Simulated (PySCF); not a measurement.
# C12H14O3: results and run times by method

C12H14O3 (SMILES COC(=O)c1ccc(C(C)C)c(=O)cc1) has 29 atoms, and is taken here as neutral and with spin multiplicity 1. A run at the PBE0/6-31G* level (238 basis functions) took 35 s in PySCF, on 1 thread of an AMD EPYC 7B13 (Zen 3). Every run below took under five minutes.

Neighbour distances: C–O 1.21 to 1.42 Å, C–C 1.35 to 1.53 Å, C–H 1.08 to 1.09 Å. Single point, run with PySCF 2.14.0 (with in-house routines). Settings: 6-31G* (238 functions); density fitting. PBE0 took 35 s on 1 thread of an AMD EPYC 7B13 (Zen 3). Result: energy −690.55538 hartree, HOMO–LUMO gap 4.43 eV, dipole 4.21 D.

The geometry is the same as above. NMR calculation, run with PySCF 2.14.0 (with in-house routines). Settings: 6-31G* (238 functions); density fitting. KT2 took 2.0 min on 1 thread of an AMD EPYC 7B13 (Zen 3). Result: mean C shielding 95.1 ppm, mean H shielding 28.63 ppm, HOMO–LUMO gap 2.54 eV.

Each time is the wall time of a single run on a shared host, where other jobs can slow it. Results belong to these settings; their convergence is not shown here.
